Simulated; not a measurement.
CHSi3 at 2 levels of theory: results, times and hardware

CHSi3 (SMILES [C-]1=[Si]2[Si-]=[Si]12.[H+]) has 5 atoms, and is taken here with a charge of −1 and with spin multiplicity 1. A run at the r²SCAN-D4/def2-SVPD level (100 basis functions) took 1.9 s, on 1 thread of an Intel Xeon Platinum 8488C (Sapphire Rapids). Every run below took under ten seconds.

Neighbour distances: Si–Si 2.21 to 2.57 Å, Si–C 1.79 to 1.90 Å. No bond of normal length joins CSi3 and H, which come within 1.93 Å. Single points, computed with an electronic-structure code. Hardware for each run: 1 thread of an Intel Xeon Platinum 8488C (Sapphire Rapids).

Method     Basis                      Energy (hartree)  HOMO–LUMO gap (eV)  Wall time  Notes
r²SCAN-D4  def2-SVPD (100 functions)  −906.65884        1.06                1.9 s      no search from other starts
HF         STO-3G (33 functions)      −894.29252        –                   0.24 s

No ratio is drawn from the two times, since the runs differ in settings.

The r²SCAN-D4/def2-SVPD run was launched with:
    dft run input.yaml --threads 1 --pin off --max-ram 2610MiB --events-out events.jsonl --progress --plain --runs-dir runs

Each time is the wall time of a single run on a shared host, where other jobs can slow it. The times of the program are those of a development build of December 2026. Unless noted, its times include a search for a lower state from other starts. Results belong to these settings; their convergence is not shown here.
